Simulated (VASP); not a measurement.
# CoSn at 2 levels of theory: results, times and hardware

The system is a crystal of composition CoSn. A relaxation of cell and atoms at the r²SCAN level (2 atoms, 6×6×6 k mesh) finished in 7.2 min in VASP, with 1 MPI rank on an AMD EPYC (Zen 5). Every run below took under ten minutes.

Starting cell: 2 atoms, space group F-43m, edges of 3.679 Å, angles of 60°, 17.60 Å³ per atom. Relaxations of cell and atoms, computed with VASP 6.6.1. Settings: a 6×6×6 k mesh.
- PBE (plane waves to 600 eV with PAW (Co, Sn_d); no spin polarisation): 26 s with 1 MPI rank on an Intel Xeon 6975P-C (Granite Rapids); relaxed volume 23.51 Å³/atom, no gap
- r²SCAN (plane waves to 660 eV with PAW (Co, Sn_d); spin-polarised; also populations): 7.2 min with 1 MPI rank on an AMD EPYC (Zen 5); relaxed volume 22.89 Å³/atom, no gap

No cost ratio is given, since the runs differ in hardware and settings. The time of r²SCAN includes a first relaxation with PBE, which took 70 s.

Each step of the r²SCAN run was launched with `mpirun -np 1 vasp_std > vasp.out`.

Times are wall-clock times, each measured once on a host shared with other jobs, which makes it rough. Results belong to these settings; their convergence is not shown here.
